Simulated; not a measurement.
# What HF and r²SCAN cost for GaSnH2OCl2

GaSnH2OCl2 has 7 atoms, and is taken here with a charge of +1 and with spin multiplicity 1. A run at the r²SCAN-D4/def2-SVP level (118 basis functions) took 5.1 s, on 2 threads of an Arm Neoverse N1. Every run below took under ten seconds.

Neighbour distances: Sn–Cl 2.36 to 2.47 Å, Ga–Cl 2.56 Å, Ga–O 2.27 Å, O–H 0.97 Å. Single points, computed with an electronic-structure code. Each run used 2 threads of an Arm Neoverse N1.
- r²SCAN-D4 (def2-SVP, 118 functions; no search from other starts; core potential): 5.1 s; energy −3135.28222 hartree
- HF (STO-3G, 70 functions): 9.3 s; energy −8848.30551 hartree

No ratio is drawn from the two times, since the runs differ in settings.

The r²SCAN-D4/def2-SVP run was launched with `dft run input.yaml --threads 2 --pin off --max-ram 4350MiB --events-out events.jsonl --progress --plain --runs-dir runs`.

Times are wall-clock times, each measured once on a shared host, where other jobs can slow it. The times of the program are those of a development build of December 2026. Unless noted, its times include a search for a lower state from other starts. The results hold for the settings shown, and need not be converged.
